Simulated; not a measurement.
# The cost of calculations on C5H7BN2

C5H7BN2 (SMILES Bc1ccncc1N) has 15 atoms, and is taken here as neutral and with spin multiplicity 1. A run at the CCSD(T)/def2-SVP level (147 basis functions) needed 2.2 min, on 2 threads of an Intel Xeon at 2.5 GHz (Skylake/Cascade Lake). Every run below took under five minutes.

Neighbour distances include: C–N 1.32 to 1.36 Å, C–C 1.39 to 1.43 Å, B–C 1.53 Å, N–H 1.01 Å. Single points, computed with an electronic-structure code. Each one ran with 2 threads of an Intel Xeon at 2.5 GHz (Skylake/Cascade Lake).

| Method | Basis | Energy (hartree) | Correlation energy (hartree) | Wall time | Notes |
| --- | --- | --- | --- | --- | --- |
| MP2 | def2-TZVPP (346 functions) | −328.38788 | −1.29118 | 64 s | 8 frozen orbitals |
| CCSD(T) | def2-SVP (147 functions) | −327.88707 | −1.15213 | 2.2 min | 8 frozen orbitals |

No cost ratio is given, since the runs differ in settings.

Another geometry was used too. Neighbour distances include: C–N 1.31 to 1.36 Å, C–C 1.38 to 1.42 Å, B–C 1.54 Å, N–H 1.00 to 1.01 Å. Single point, computed with an electronic-structure code. Settings: def2-SVP (147 functions); no search from other starts. r²SCAN-D4 took 9.0 s on 2 threads of an Intel Xeon at 2.5 GHz (Skylake/Cascade Lake). Result: energy −328.64543 hartree, HOMO–LUMO gap 2.68 eV.

The CCSD(T)/def2-SVP run was launched with `dft run input.yaml --threads 2 --pin off --max-ram 5220MiB --events-out events.jsonl --progress --plain --runs-dir runs`.

Times are wall-clock times, each measured once on a host shared with other jobs, which makes it rough. The times of the program are those of a development build of December 2026. Unless noted, its times include a search for a lower state from other starts. Results belong to these settings; their convergence is not shown here.
